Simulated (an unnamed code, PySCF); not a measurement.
What PBE and MP2 cost for C3H5Br

C3H5Br (SMILES CC=CBr) has 9 atoms, and is taken here as neutral and with spin multiplicity 3, which need not be its ground state. A run at the MP2/6-31G* level (84 basis functions) took 3.6 s in PySCF, on 1 thread of an Intel Xeon Platinum 8488C (Sapphire Rapids).

Neighbour distances: C–Br 1.89 Å, C–C 1.32 to 1.50 Å, C–H 1.08 to 1.09 Å. Single points, computed with PySCF 2.14.0. Settings: unrestricted.

Method     Basis                   Energy (hartree)  Correlation energy (hartree)  Dipole (D)  Wall time  Hardware                                               Notes
PBE        cc-pVDZ (94 functions)  −2690.73212       –                             0.71        52 s       1 thread, Arm Neoverse V1
SVWN5      cc-pVDZ (94 functions)  −2686.61258       –                             0.64        31 s       1 thread, Arm Neoverse V1
M06-L      cc-pVDZ (94 functions)  −2691.16973       –                             0.88        1.9 min    1 thread, Arm Neoverse V1
r²SCAN     cc-pVDZ (94 functions)  −2691.20267       –                             1.14        1.8 min    1 thread, Arm Neoverse V1
B3LYP      cc-pVDZ (94 functions)  −2691.31273       –                             0.89        54 s       1 thread, Arm Neoverse V1
CAM-B3LYP  cc-pVDZ (94 functions)  −2691.33232       –                             1.07        84 s       1 thread, Arm Neoverse V1
PBE0       cc-pVDZ (94 functions)  −2690.84449       –                             1.09        50 s       1 thread, Arm Neoverse V1
MP2        6-31G* (84 functions)   −2689.00393       −0.61312                      –           3.6 s      1 thread, Intel Xeon Platinum 8488C (Sapphire Rapids)  12 frozen orbitals

On like hardware and at like settings, r²SCAN/cc-pVDZ took about 2.1 times as long as PBE/cc-pVDZ, and PBE0/cc-pVDZ about as long. No ratio to PBE/cc-pVDZ is drawn for MP2/6-31G*, since the runs differ in hardware and settings.

Another geometry was used too. Neighbour distances: C–Br 1.88 Å, C–C 1.32 to 1.49 Å, C–H 1.08 to 1.09 Å. Single point with forces, run with the unnamed code. Settings: 6-31G* (84 functions); unrestricted; PBE-QIDH (12 frozen orbitals). Result: energy −2690.17638 hartree.

The MP2/6-31G* run was launched with:
    OMP_NUM_THREADS=1 python input.py

Each time is the wall time of a single run on a shared host, where other jobs can slow it. The unnamed code was a development build of December 2026. Results belong to these settings; their convergence is not shown here.
